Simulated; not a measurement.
# H3S2O at 6 levels of theory: results, times and hardware

H3S2O has 6 atoms, and is taken here with a charge of +1 and with spin multiplicity 1. A run at the CCSD(T)/def2-TZVPP level (157 basis functions) took 28 s, on 2 threads of an Arm Neoverse V2. Every run below took under a minute.

Neighbour distances: S–O 1.50 Å, S–H 1.35 to 1.55 Å. No bond of normal length joins H3S and SO, which come within 1.33 Å. Single points, run with an electronic-structure code. Settings: def2-TZVPP (157 functions). Each one ran with 2 threads of an Arm Neoverse V2.

| Method | Energy (hartree) | Correlation energy (hartree) | HOMO–LUMO gap (eV) | Wall time | Notes |
| --- | --- | --- | --- | --- | --- |
| PBE-D4 | −872.67044 | – | – | 2.4 s |  |
| r²SCAN-D4 | −872.98425 | – | – | 4.6 s |  |
| B3LYP-D4 | −873.12294 | – | – | 3.0 s |  |
| PBE0-D4 | −872.71940 | – | 1.89 | 3.0 s |  |
| ωB97M-V | −873.00766 | – | – | 16 s |  |
| CCSD(T) | −872.01039 | −0.67010 | – | 28 s | 11 frozen orbitals |

With matching settings and hardware, r²SCAN-D4 took about 2.0 times as long as PBE-D4, ωB97M-V about 6.8 times and CCSD(T) about 12 times.

The CCSD(T) run was launched with `dft run in.yaml --threads 2 --pin off --events-out ev --progress --plain --max-ram 4352MiB`.

Each time is the wall time of a single run on a shared host, where other jobs can slow it. The program was a development build of December 2026, and later builds may differ in speed. Unless noted, its times include a search for a lower state from other starts. The results hold for the settings shown, and need not be converged.
